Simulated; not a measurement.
# The cost of calculations on CuSi47C47

The system is a supercell of composition CuSi47C47 with a charge of +1 per cell. A run at the HSE06 level (95 atoms, 1×1×1 shifted k mesh) finished in 7.0 min, on 8 threads of an Arm Neoverse V2, building on an earlier run. Every run below took under ten minutes.

Cell: 95 atoms, edges of 10.718, 10.718 and 10.129 Å, angles of 90°, 90° and 120°, 10.61 Å³ per atom. Single points with forces, run with an electronic-structure code. Settings: no spin polarisation. Hardware for each run: 8 threads of an Arm Neoverse V2.

| Method | Basis | k mesh | Gap (eV) | Largest force (eV/Å) | Wall time | Notes |
| --- | --- | --- | --- | --- | --- | --- |
| PBE | PAW (an earlier set), 420 eV | 2×2×2 shifted | 0.03 | 0.164 | 57 s | started from an earlier run; also populations and analysis of states |
| r²SCAN | PAW (an earlier set), 500 eV | 1×1×1 shifted | 0.10 | 0.222 | 26 s |  |
| HSE06 | PAW (an earlier set), 420 eV | 1×1×1 shifted | 0.64 | 0.452 | 7.0 min | started from an earlier run; also populations and analysis of states |

No ratio to PBE is drawn for r²SCAN or HSE06, since the runs differ in settings.

The HSE06 run was launched with `dft run input.yaml --threads 8 --pin off --max-ram 18841MiB --backend cpu --events-out ev --progress --plain --runs-dir out`.

Each time is the wall time of a single run on a host shared with other jobs, which makes it rough. The program was a development build of December 2026, and later builds may differ in speed. Gaps lie between the cell's highest filled and lowest empty level on the k mesh. The results hold for the settings shown, and need not be converged.
